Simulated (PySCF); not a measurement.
# What TPSS and ωB97X cost for C8H11N

C8H11N (SMILES C[C]1C=C(N)C(C)=C[CH+]1) has 20 atoms, and is taken here with a charge of +1 and with spin multiplicity 2. A run at the ωB97X-D3(BJ)/ma-def2-SVP level (217 basis functions) finished in 43 s in PySCF, on 1 thread of an Intel Xeon Platinum 8488C (Sapphire Rapids). Every run below took under five minutes.

Neighbour distances: C–N 1.33 Å, C–C 1.37 to 1.49 Å, N–H 1.01 to 1.02 Å, C–H 1.09 to 1.10 Å. Single points, computed with PySCF 2.14.0 (with in-house routines). Settings: unrestricted; density fitting. Hardware for each run: 1 thread of an Intel Xeon Platinum 8488C (Sapphire Rapids).

| Method | Basis | Energy (hartree) | Wall time | Notes |
| --- | --- | --- | --- | --- |
| TPSS-D3(BJ) | def2-SVPD (268 functions) | −365.91503 | 1.7 min | continuum solvent, acetonitrile |
| HF | ma-def2-SVP (217 functions) | −363.33060 | 12 s |  |
| ωB97X-D3(BJ) | ma-def2-SVP (217 functions) | −365.90389 | 43 s |  |

On like hardware and at like settings, ωB97X-D3(BJ)/ma-def2-SVP took about 3.5 times as long as HF/ma-def2-SVP. ⟨S²⟩ of the unrestricted determinant reaches 1.10, against 0.75 for a pure spin state.

Times are wall-clock times, each measured once on a host shared with other jobs, which makes it rough. The results hold for the settings shown, and need not be converged.
